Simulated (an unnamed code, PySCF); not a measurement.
# What r²SCAN and CCSD(T) cost for C4H6BCl2N

C4H6BCl2N (SMILES ClB(Cl)C1CC=NC1) has 14 atoms, and is taken here as neutral and with spin multiplicity 1. A run at the CCSD(T)/def2-SVP level (150 basis functions) took 37 s in the unnamed code, on 4 threads of an Arm Neoverse V1.

Neighbour distances include: B–Cl 1.75 to 1.76 Å, C–N 1.27 to 1.45 Å, C–C 1.51 to 1.56 Å, B–C 1.56 Å. Single points, run with the unnamed code. Each run used 4 threads of an Arm Neoverse V1.

| Method | Basis | Energy (hartree) | Correlation energy (hartree) | Wall time | Notes |
| --- | --- | --- | --- | --- | --- |
| MP2 | def2-TZVPP (354 functions) | −1154.60804 | −1.32798 | 12 s | 16 frozen orbitals |
| CCSD(T) | def2-SVP (150 functions) | −1153.86585 | −1.15500 | 37 s | 16 frozen orbitals |

No ratio is drawn from the two times, since the runs differ in settings.

Another geometry was used too. Neighbour distances include: B–Cl 1.72 Å, C–N 1.26 to 1.43 Å, C–C 1.50 to 1.58 Å, B–C 1.58 Å. TDDFT calculation with polarisability, run with PySCF 2.14.0 (with in-house routines). Settings: def2-SVPD (222 functions); density fitting; PBE0 (6 singlets and 2 triplets). Result: lowest singlet excitation 5.32 eV, HOMO–LUMO gap 6.23 eV.

Neighbour distances include: B–Cl 1.72 Å, C–N 1.26 to 1.43 Å, C–C 1.50 to 1.58 Å, B–C 1.58 Å. Single point, computed with the unnamed code. Settings: def2-SVP (150 functions); no search from other starts. r²SCAN-D4 took 2.5 s on 4 threads of an Arm Neoverse V1. Result: energy −1155.45620 hartree.

The CCSD(T)/def2-SVP run was launched with `dft run input.yaml --threads 4 --pin off --max-ram 7830MiB --events-out events.jsonl --progress --plain --runs-dir runs`.

Times are wall-clock times, each measured once on a shared host, where other jobs can slow it. The unnamed code was a development build of December 2026, and later builds may differ in speed. Unless noted, its times include a search for a lower state from other starts. Results belong to these settings; their convergence is not shown here.
